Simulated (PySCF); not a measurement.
# The cost of calculations on C7H12

C7H12 (SMILES C#CCC(C)CC) has 19 atoms, and is taken here as neutral and with spin multiplicity 1. A TDDFT calculation at the PBE0/def2-SVPD level (236 basis functions) finished in 63 s in PySCF, on 1 thread of an Intel Xeon at 2.7 GHz. Every run below took under five minutes.

Neighbour distances: C–C 1.20 to 1.54 Å, C–H 1.05 to 1.10 Å. TDDFT calculations with polarisability, run with PySCF 2.14.0 (with in-house routines). Settings: density fitting.
- HCTH407 (3-21G, 87 functions; 3 singlets; Tamm–Dancoff): 11 s on 1 thread of an Intel Xeon at 2.6 GHz; lowest singlet excitation 7.22 eV, HOMO–LUMO gap 7.16 eV
- PBE0 (def2-SVPD, 236 functions; 6 singlets and 2 triplets): 63 s on 1 thread of an Intel Xeon at 2.7 GHz; lowest singlet excitation 6.69 eV, HOMO–LUMO gap 8.36 eV

No ratio is drawn from the two times, since the runs differ in hardware and settings.

Each time is the wall time of a single run on a shared host, where other jobs can slow it. Results belong to these settings; their convergence is not shown here.
